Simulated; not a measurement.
# What HF and r²SCAN cost for CH4GaInSi

CH4GaInSi has 8 atoms, and is taken here as neutral and with spin multiplicity 1. A run at the r²SCAN-D4/def2-SVP level (110 basis functions) finished in 1.7 s, on 2 threads of an Intel Xeon Platinum 8375C (Ice Lake).

Neighbour distances include: In–C 2.40 Å, Ga–Si 2.45 Å, Si–C 1.74 Å, Ga–H 1.55 to 1.62 Å. Single points, run with an electronic-structure code. Hardware for each run: 2 threads of an Intel Xeon Platinum 8375C (Ice Lake).
- r²SCAN-D4 (def2-SVP, 110 functions; no search from other starts; core potential): 1.7 s; energy −2444.55270 hartree, HOMO–LUMO gap 2.50 eV
- HF (STO-3G, 63 functions): 1.3 s; energy −7908.91701 hartree

No ratio is drawn from the two times, since the runs differ in settings.

The r²SCAN-D4/def2-SVP run was launched with `dft run input.yaml --threads 2 --pin off --max-ram 4350MiB --events-out events.jsonl --progress --plain --runs-dir runs`.

Each time is the wall time of a single run on a shared host, where other jobs can slow it. The times of the program are those of a development build of December 2026. Unless noted, its times include a search for a lower state from other starts. The results hold for the settings shown, and need not be converged.
